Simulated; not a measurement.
# How long does r²SCAN take for CaZn2S3?

The system is a crystal of composition CaZn2S3. A run at the r²SCAN level (6 atoms, 10×10×10 k mesh) needed 25 s, on 2 threads of an Arm Neoverse V2. Every run below took under a minute.

Cell: 6 atoms, space group I4/mmm, edges of 8.150 Å, angles of 152.9°, 152.9° and 38.7°, 18.73 Å³ per atom. Single points with forces, stress and bands on a path, computed with an electronic-structure code. Settings: a 10×10×10 k mesh; no spin polarisation. Each run used 2 threads of an Arm Neoverse V2.

| Method | Basis | Gap (eV) | Pressure (GPa) | Largest force (eV/Å) | Wall time |
| --- | --- | --- | --- | --- | --- |
| PBE | PAW, 420 eV | 1.00 | 1.5 | 0.066 | 11 s |
| r²SCAN | PAW, 500 eV | 1.41 | 0.0 | 0.003 | 25 s |

No cost ratio is given, since the runs differ in settings.

The r²SCAN run was launched with `dft run input.yaml --threads 2 --pin off --max-ram 3686MiB --backend cpu --events-out ev --progress --plain --runs-dir out`.

Each time is the wall time of a single run on a shared host, where other jobs can slow it. The program was a development build of December 2026, and later builds may differ in speed. Gaps are read on the k mesh, which can miss the band edges. The results hold for the settings shown, and need not be converged.
